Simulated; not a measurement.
# Timings for C3H8O2: PBE, PBE0 and more

C3H8O2 has 13 atoms, and is taken here with a charge of +1 and with spin multiplicity 2. A run at the PBE0-D4/def2-SVP level (110 basis functions) took 3.5 s, on 4 threads of an Intel Xeon at 2.5 GHz (Skylake/Cascade Lake).

Neighbour distances: C–O 1.31 to 1.32 Å, C–C 1.48 Å, O–H 0.97 Å, C–H 1.09 to 1.10 Å. No bond of normal length joins C2H5O and CH3O, which come within 1.94 Å. Single points, computed with an electronic-structure code. Settings: unrestricted. Each run used 4 threads of an Intel Xeon at 2.5 GHz (Skylake/Cascade Lake).

| Method | Basis | Energy (hartree) | Wall time | Notes |
| --- | --- | --- | --- | --- |
| LDA | def2-TZVPP | −267.15762 | 3.9 s |  |
| PBE-D4 | def2-TZVPP | −269.04557 | 6.5 s |  |
| r²SCAN-D4 | def2-TZVPP | −269.21456 | 11 s |  |
| B3LYP-D4 | def2-TZVPP | −269.37363 | 11 s |  |
| PBE0-D4 | def2-SVP (110 functions) | −268.74245 | 3.5 s |  |
| ωB97M-V | def2-TZVPP | −269.23676 | 21 s |  |
| B2PLYP | def2-TZVPP | −269.14044 | 16 s | 5 frozen orbitals |

No ratio to PBE-D4/def2-TZVPP is drawn for the higher levels, because of different settings or searches for a lower state.

The PBE0-D4/def2-SVP run was launched with `dft run input.yaml --threads 4 --pin off --max-ram 10240MiB --backend cpu --events-out ev --progress --plain --runs-dir out`.

Times are wall-clock times, each measured once on a host shared with other jobs, which makes it rough. The program was a development build of December 2026, and later builds may differ in speed. Unless noted, its times include a search for a lower state from other starts. The results hold for the settings shown, and need not be converged.
